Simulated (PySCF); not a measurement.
C2HBr2F2 at 2 levels of theory: results, times and hardware

C2HBr2F2 (SMILES FC(F)=CBr.[Br]) has 7 atoms, and is taken here as neutral and with spin multiplicity 2. A run at the M06-2X/def2-TZVP level (226 basis functions) needed 66 s in PySCF, on 1 thread of an Arm Neoverse V1. Every run below took under five minutes.

Neighbour distances: C–Br 1.85 Å, C–F 1.29 Å, C–C 1.35 Å, C–H 1.09 Å. No bond of normal length joins C2HBrF2 and Br, which come within 2.75 Å. Single points, run with PySCF 2.14.0 (with in-house routines). Settings: unrestricted; density fitting. Each one ran with 1 thread of an Arm Neoverse V1.

Method   Basis                      Energy (hartree)  Dipole (D)  Wall time
LC-ωPBE  6-31G* (122 functions)     −5423.23131       2.42        26 s
M06-2X   def2-TZVP (226 functions)  −5424.83098       2.27        66 s

No cost ratio is given, since the runs differ in settings.

Each time is the wall time of a single run on a host shared with other jobs, which makes it rough. The results hold for the settings shown, and need not be converged.
